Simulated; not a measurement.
# How long does PBE0 take for C4H22N6Ni?

C4H22N6Ni has 33 atoms, and is taken here with a charge of +3 and with spin multiplicity 4, which need not be its ground state. A run at the PBE0-D4/def2-TZVP level (487 basis functions) took 4.6 min, on 8 threads of an Arm Neoverse V1. Every run below took under five minutes.

Neighbour distances include: Ni–N 2.16 to 2.19 Å, C–N 1.49 Å, C–C 1.52 Å, N–H 1.03 Å. Single points, run with an electronic-structure code. Settings: def2-TZVP (487 functions); unrestricted; no search from other starts. Each run used 8 threads of an Arm Neoverse V1.

| Method | Energy (hartree) | Wall time | Notes |
| --- | --- | --- | --- |
| PBE-D4 | −2000.89236 | 51 s | started from an earlier run |
| r²SCAN-D4 | −2001.45325 | 90 s | started from an earlier run |
| PBE0-D4 | −2000.92893 | 4.6 min |  |

No ratio to PBE-D4 is drawn for r²SCAN-D4 or PBE0-D4, because of different settings or a start from an earlier run.

The PBE0-D4 run was launched with `dft run in.yaml --threads 8 --pin off --events-out ev --progress --plain --max-ram 19148MiB`.

Each time is the wall time of a single run on a host shared with other jobs, which makes it rough. The program was a development build of December 2026, and later builds may differ in speed. Results belong to these settings; their convergence is not shown here.
